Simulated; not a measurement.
Timings for GaSi2PH6: HF and r²SCAN

GaSi2PH6 (SMILES [SiH3][P+]1=[SiH][GaH2-]1) has 10 atoms, and is taken here as neutral and with spin multiplicity 1. A run at the r²SCAN-D4/def2-SVP level (116 basis functions) finished in 3.3 s, on 2 threads of an Arm Neoverse V2. Every run below took under ten seconds.

Neighbour distances include: Ga–P 2.33 Å, Ga–Si 2.64 Å, Si–P 2.25 to 2.27 Å, Ga–H 1.57 to 1.59 Å. Single points, run with an electronic-structure code. Hardware for each run: 2 threads of an Arm Neoverse V2.

Method     Basis                     Energy (hartree)  HOMO–LUMO gap (eV)  Wall time  Notes
r²SCAN-D4  def2-SVP (116 functions)  −2848.12721       1.89                3.3 s      no search from other starts
HF         STO-3G (51 functions)     −2812.42897       –                   1.0 s

No cost ratio is given, since the runs differ in settings.

The r²SCAN-D4/def2-SVP run was launched with:
    dft run input.yaml --threads 2 --pin off --max-ram 4350MiB --events-out events.jsonl --progress --plain --runs-dir runs

Times are wall-clock times, each measured once on a shared host, where other jobs can slow it. The times of the program are those of a development build of December 2026. Unless noted, its times include a search for a lower state from other starts. The results hold for the settings shown, and need not be converged.
